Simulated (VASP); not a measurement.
# How long does r²SCAN take for NaHgH3?

The system is a crystal of composition NaHgH3. A run at the r²SCAN+rVV10 level (5 atoms, 8×8×8 k mesh) took 2.3 min in VASP, with 1 MPI rank on an Intel Xeon Platinum 8481C (Sapphire Rapids).

Cell: 5 atoms, space group Pm-3m, edges of 3.932 Å, angles of 90°, 12.16 Å³ per atom. Single points, computed with VASP 6.6.1. Settings: no spin polarisation.
- PBEsol (plane waves to 500 eV with PAW (H, Hg, Na_pv); 6×6×6 mesh): 13 s with 1 MPI rank on an Intel Xeon; no gap, pressure 0.0 GPa
- r²SCAN+rVV10 (plane waves to 550 eV with PAW (H, Hg, Na_pv); 8×8×8 mesh; also fields on a grid): 2.3 min with 1 MPI rank on an Intel Xeon Platinum 8481C (Sapphire Rapids); no gap, pressure 0.3 GPa

No cost ratio is given, since the runs differ in hardware and settings. The time of r²SCAN+rVV10 includes a first step with PBE, which took 27 s.

Each step of the r²SCAN+rVV10 run was launched with `mpirun -np 1 vasp_std > vasp.out`.

Each time is the wall time of a single run on a shared host, where other jobs can slow it. Results belong to these settings; their convergence is not shown here.
